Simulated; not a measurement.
# C3H8AlBO at 8 levels of theory: results, times and hardware

C3H8AlBO (SMILES C=C([BH][AlH2])OC) has 14 atoms, and is taken here as neutral and with spin multiplicity 1. A run at the CCSD(T)/def2-TZVPP level (309 basis functions) took 21 min, on 4 threads of an Arm Neoverse V2.

Neighbour distances include: Al–B 2.12 Å, C–O 1.35 to 1.41 Å, C–C 1.35 Å, B–C 1.54 Å. Single points, computed with an electronic-structure code. Each run used 4 threads of an Arm Neoverse V2.

| Method | Basis | Energy (hartree) | Correlation energy (hartree) | HOMO–LUMO gap (eV) | Dipole (D) | Wall time | Notes |
| --- | --- | --- | --- | --- | --- | --- | --- |
| PBE-D4 | def2-TZVPP (309 functions) | −461.22097 | – | 2.69 | 1.61 | 3.9 s | also forces |
| r²SCAN-D4 | def2-TZVPP (309 functions) | −461.48104 | – | 3.07 | 1.56 | 8.0 s | also forces |
| B3LYP-D4 | def2-TZVPP (309 functions) | −461.69254 | – | 4.27 | 1.50 | 8.0 s | also forces |
| PBE0-D4 | def2-TZVPP (309 functions) | −461.26460 | – | 4.64 | – | 4.7 s |  |
| ωB97X-V | def2-TZVPP (309 functions) | −461.53139 | – | 8.92 | – | 12 s |  |
| B2PLYP | def2-TZVPP (309 functions) | −461.33090 | – | – | – | 11 s | 10 frozen orbitals |
| MP2 | def2-QZVPP (595 functions) | −460.71897 | −0.96991 | – | – | 54 s | 10 frozen orbitals |
| CCSD(T) | def2-TZVPP (309 functions) | −460.73657 | −1.00458 | – | – | 21 min | 10 frozen orbitals |

On like hardware and at like settings, r²SCAN-D4/def2-TZVPP took about 2.1 times as long as PBE-D4/def2-TZVPP, and B3LYP-D4/def2-TZVPP about 2.1 times. No ratio to PBE-D4/def2-TZVPP is drawn for the other higher levels, since the runs differ in settings.

The CCSD(T)/def2-TZVPP run was launched with `dft run in.yaml --threads 4 --pin off --events-out ev --progress --plain --max-ram 10444MiB`.

Times are wall-clock times, each measured once on a shared host, where other jobs can slow it. The program was a development build of December 2026, and later builds may differ in speed. Unless noted, its times include a search for a lower state from other starts. Results belong to these settings; their convergence is not shown here.
